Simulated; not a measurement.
# Timings for NaSi2H5: PBE, CCSD(T) and more

NaSi2H5 has 8 atoms, and is taken here as neutral and with spin multiplicity 1. A run at the CCSD(T)/def2-TZVPP level (186 basis functions) took 47 s, on 2 threads of an Arm Neoverse V1. Every run below took under a minute.

Neighbour distances: Si–Si 2.33 Å, Na–Si 2.66 Å, Si–H 1.53 to 1.55 Å, Na–H 2.25 to 2.30 Å. Single points, run with an electronic-structure code. Settings: def2-TZVPP (186 functions). Each one ran with 2 threads of an Arm Neoverse V1.
- PBE-D4: 2.4 s; energy −743.83536 hartree
- r²SCAN-D4: 5.0 s; energy −744.16838 hartree
- B3LYP-D4: 3.7 s; energy −744.32457 hartree
- PBE0-D4: 3.2 s; energy −743.90739 hartree, HOMO–LUMO gap 2.43 eV
- ωB97M-V: 12 s; energy −744.17484 hartree
- CCSD(T) (11 frozen orbitals): 47 s; energy −743.09948 hartree, correlation energy −0.51417 hartree

At the same numerical settings on the same kind of machine, r²SCAN-D4 took about 2.1 times as long as PBE-D4, ωB97M-V about 5.0 times and CCSD(T) about 20 times.

The CCSD(T) run was launched with `dft run in.yaml --threads 2 --pin off --events-out ev --progress --plain --max-ram 4352MiB`.

Times are wall-clock times, each measured once on a host shared with other jobs, which makes it rough. The times of the program are those of a development build of December 2026. Unless noted, its times include a search for a lower state from other starts. Results belong to these settings; their convergence is not shown here.
